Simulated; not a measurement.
# InHSeOCl at 2 levels of theory: results, times and hardware

InHSeOCl (SMILES [OH][In][Se]Cl) has 5 atoms, and is taken here as neutral and with spin multiplicity 2. A run at the r²SCAN-D4/def2-SVP level (95 basis functions) finished in 2.6 s, on 2 threads of an Intel Xeon Platinum 8375C (Ice Lake).

Neighbour distances: In–Se 3.14 Å, In–O 2.09 Å, Se–Cl 2.12 Å, O–H 0.95 Å. Single points, computed with an electronic-structure code. Settings: unrestricted. Each one ran with 2 threads of an Intel Xeon Platinum 8375C (Ice Lake).

| Method | Basis | Energy (hartree) | Wall time | Notes |
| --- | --- | --- | --- | --- |
| r²SCAN-D4 | def2-SVP (95 functions) | −3127.22641 | 2.6 s | no search from other starts; core potential |
| HF | STO-3G (60 functions) | −8585.39046 | 5.4 s |  |

No cost ratio is given, since the runs differ in settings.

The r²SCAN-D4/def2-SVP run was launched with `dft run input.yaml --threads 2 --pin off --max-ram 4350MiB --events-out events.jsonl --progress --plain --runs-dir runs`.

Times are wall-clock times, each measured once on a host shared with other jobs, which makes it rough. The program was a development build of December 2026, and later builds may differ in speed. Unless noted, its times include a search for a lower state from other starts. Results belong to these settings; their convergence is not shown here.
